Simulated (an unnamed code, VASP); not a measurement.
V9: PBEsol and r²SCAN

The system is a slab of composition V9. A run at the r²SCAN level (9 atoms, 11×11×1 k mesh) needed 28 min in VASP, with 1 MPI rank on an AMD EPYC (Zen 5).

Starting cell: 9 atoms, edges of 3.020, 3.020 and 28.080 Å, angles of 90°. Relaxation of the atoms, computed with the unnamed code. Settings: plane waves to 420 eV with PAW (an earlier set); an 11×11×1 k mesh; no spin polarisation; PBEsol. Result: no gap.

Another structure of this composition: 9 atoms, edges of 2.984, 2.984 and 27.935 Å, angles of 90°. Single point with forces, stress and fields on a grid, run with VASP 6.6.1. Settings: plane waves to 440 eV with PAW (V_sv); an 11×11×1 k mesh; no spin polarisation. r²SCAN took 28 min with 1 MPI rank on an AMD EPYC (Zen 5). Result: no gap, largest force 1.093 eV/Å.

The forces show that the atoms are well away from equilibrium. The time of r²SCAN includes a first step with PBE, which took 8.2 min.

Each step of the r²SCAN run was launched with:
    mpirun -np 1 vasp_std > vasp.out

Each time is the wall time of a single run on a host shared with other jobs, which makes it rough. The unnamed code was a development build of December 2026. Results belong to these settings; their convergence is not shown here.
